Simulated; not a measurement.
# WIr2: results and run times by method

The system is a crystal of composition WIr2. A relaxation of cell and atoms at the r²SCAN level (3 atoms, 8×8×8 k mesh) took 59 s, on 1 thread of an Arm Neoverse V1. Every run below took under five minutes.

Starting cell: 3 atoms, space group I4/mmm, edges of 5.047 Å, angles of 138.8°, 138.8° and 59.8°, 18.44 Å³ per atom. Relaxation of cell and atoms, run with an electronic-structure code. Settings: plane waves to 500 eV with PAW; an 8×8×8 k mesh; no spin polarisation. r²SCAN took 59 s on 1 thread of an Arm Neoverse V1. Result: relaxed volume 15.14 Å³/atom, no gap.

Starting cell: 3 atoms, space group I4/mmm, edges of 4.741 Å, angles of 139.3°, 139.3° and 58.9°, 14.95 Å³ per atom. Relaxation of cell and atoms, run with an electronic-structure code. Settings: plane waves to 420 eV with PAW; an 18×18×18 k mesh; no spin polarisation. PBEsol took 2.0 min on 1 thread of an Arm Neoverse V1. Result: relaxed volume 14.95 Å³/atom, no gap.

The r²SCAN run was launched with `dft run input.yaml --threads 1 --pin off --max-ram 2560MiB --backend cpu --events-out ev --progress --plain --runs-dir out`.

Each time is the wall time of a single run on a host shared with other jobs, which makes it rough. The times of the program are those of a development build of December 2026. The results hold for the settings shown, and need not be converged.
